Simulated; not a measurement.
# C2H9GaSn at 11 levels of theory: results, times and hardware

C2H9GaSn (SMILES [CH3][SnH]([CH3])[GaH2]) has 13 atoms, and is taken here as neutral and with spin multiplicity 1. A run at the CCSD(T)/def2-SVP level (131 basis functions) needed 16 s, on 4 threads of an Arm Neoverse V2.

Neighbour distances include: Ga–Sn 2.62 Å, Sn–C 2.15 Å, Sn–H 1.72 Å, Ga–H 1.58 Å. Single points, run with an electronic-structure code. Settings: core potential. Hardware for each run: 4 threads of an Arm Neoverse V2.

| Method | Basis | Energy (hartree) | Correlation energy (hartree) | HOMO–LUMO gap (eV) | Dipole (D) | Wall time | Notes |
| --- | --- | --- | --- | --- | --- | --- | --- |
| LDA | def2-TZVPP (286 functions) | −2216.62222 | – | 3.01 | – | 1.5 s |  |
| revPBE-D4 | def2-TZVPP (286 functions) | −2220.70182 | – | 3.19 | – | 2.5 s |  |
| B97M-V | def2-TZVPP (286 functions) | −2220.43454 | – | 3.42 | – | 13 s |  |
| r²SCAN-D4 | def2-TZVPP (286 functions) | −2220.81526 | – | 3.57 | 0.80 | 6.0 s | also forces |
| BHLYP-D4 | def2-TZVPP (286 functions) | −2220.65837 | – | 6.51 | – | 4.1 s |  |
| HSE06-D4 | def2-TZVPP (286 functions) | −2220.44477 | – | 4.14 | – | 4.4 s |  |
| PBE0-D4 | def2-TZVPP (286 functions) | −2220.45345 | – | 4.89 | – | 3.9 s |  |
| B2PLYP | def2-TZVPP (286 functions) | −2220.13675 | – | – | – | 7.0 s | 15 frozen orbitals |
| MP2 | def2-TZVPP (286 functions) | −2218.52015 | −0.93123 | – | – | 4.9 s | 15 frozen orbitals |
| RPA@PBE | def2-TZVPP (286 functions) | −2219.01202 | −1.49148 | – | – | 8.0 s | 15 frozen orbitals |
| CCSD(T) | def2-SVP (131 functions) | −2217.93777 | −0.69777 | – | – | 16 s | 15 frozen orbitals |

With matching settings and hardware, B2PLYP/def2-TZVPP took about 4.7 times as long as LDA/def2-TZVPP, MP2/def2-TZVPP about 3.3 times and RPA@PBE/def2-TZVPP about 5.3 times. No ratio to LDA/def2-TZVPP is drawn for r²SCAN-D4/def2-TZVPP or CCSD(T)/def2-SVP, since the runs differ in settings.

The CCSD(T)/def2-SVP run was launched with `dft run in.yaml --threads 4 --pin off --events-out ev --progress --plain --max-ram 10444MiB`.

Each time is the wall time of a single run on a host shared with other jobs, which makes it rough. The times of the program are those of a development build of December 2026. Unless noted, its times include a search for a lower state from other starts. Results belong to these settings; their convergence is not shown here.
